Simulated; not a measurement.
# Timings for GaPH3F3: PBE and PBE0

GaPH3F3 has 8 atoms, and is taken here with a charge of +1 and with spin multiplicity 2. A run at the PBE0-D4/def2-TZVP level (196 basis functions) took 16 s, on 2 threads of an Arm Neoverse N1, building on an earlier run. Every run below took under a minute.

Neighbour distances: Ga–F 1.71 to 1.80 Å, P–H 1.41 to 1.42 Å. No bond of normal length joins GaF3 and PH3, which come within 2.28 Å. Single points, run with an electronic-structure code. Settings: def2-TZVP (196 functions); unrestricted; no search from other starts; started from an earlier run. Each run used 2 threads of an Arm Neoverse N1.
- PBE-D4: 8.5 s; energy −2566.72068 hartree
- PBE0-D4: 16 s; energy −2566.78518 hartree

No cost ratio is given, because of a start from an earlier run.

The PBE0-D4 run was launched with `dft run in.yaml --threads 2 --pin off --events-out ev --progress --plain --max-ram 4352MiB`.

Each time is the wall time of a single run on a shared host, where other jobs can slow it. The times of the program are those of a development build of December 2026. Results belong to these settings; their convergence is not shown here.
